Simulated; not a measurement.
# The cost of calculations on C3H10Ge

C3H10Ge (SMILES [CH3][GeH]([CH3])[CH3]) has 14 atoms, and is taken here as neutral and with spin multiplicity 3, which need not be its ground state. A run at the PBE0/def2-TZVPD level (255 basis functions) needed 47 s, on 2 threads of an AMD EPYC 9R45 (Zen 5). Every run below took under a minute.

Neighbour distances: Ge–C 1.97 Å, Ge–H 1.55 Å, C–H 1.10 Å. Single point, run with an electronic-structure code. Settings: def2-TZVPD (255 functions); unrestricted. PBE0 took 47 s on 2 threads of an AMD EPYC 9R45 (Zen 5). Result: energy −2196.71576 hartree.

Another geometry was used too. Neighbour distances: Ge–C 1.98 Å, Ge–H 1.52 Å, C–H 1.09 Å. Single point, run with an electronic-structure code. Settings: def2-SVP (124 functions); unrestricted; no search from other starts. r²SCAN-D4 took 2.4 s on 2 threads of an AMD EPYC 9R45 (Zen 5). Result: energy −2196.62008 hartree.

The PBE0/def2-TZVPD run was launched with `dft run input.yaml --threads 2 --pin off --max-ram 4350MiB --events-out events.jsonl --progress --plain --runs-dir runs`.

Times are wall-clock times, each measured once on a host shared with other jobs, which makes it rough. The times of the program are those of a development build of December 2026. Unless noted, its times include a search for a lower state from other starts. Results belong to these settings; their convergence is not shown here.
